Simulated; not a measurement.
# AlPH6O3: results and run times by method

AlPH6O3 has 11 atoms, and is taken here as neutral and with spin multiplicity 1. A geometry optimisation at the PBE0/6-31G* level (95 basis functions) needed 25 s, on 2 threads of an Intel Xeon Platinum 8488C (Sapphire Rapids). Every run below took under a minute.

Neighbour distances at the start: Al–O 1.70 to 1.75 Å, P–H 1.42 to 1.43 Å, O–H 0.96 Å. No bond of normal length joins AlH3O3 and PH3, which come within 2.21 Å. Geometry optimisation, computed with an electronic-structure code. Settings: 6-31G* (95 functions). PBE0 took 25 s on 2 threads of an Intel Xeon Platinum 8488C (Sapphire Rapids). Result: energy −812.65886 hartree, dipole 3.01 D.

Neighbour distances at the start: Al–O 1.71 to 1.76 Å, P–H 1.44 Å, O–H 0.97 Å. No bond of normal length joins AlH3O3 and PH3, which come within 2.22 Å. Geometry optimisation, run with an electronic-structure code. Settings: def2-SVP (108 functions). PBE took 12 s on 4 threads of an Arm Neoverse V1. Result: energy −812.29886 hartree, dipole 2.66 D.

The PBE0/6-31G* run was launched with `dft run input.yaml --threads 2 --pin off --max-ram 3072MiB --backend cpu --events-out ev --progress --plain --runs-dir out`.

Times are wall-clock times, each measured once on a shared host, where other jobs can slow it. The times of the program are those of a development build of December 2026. Unless noted, its times include a search for a lower state from other starts. The results hold for the settings shown, and need not be converged.
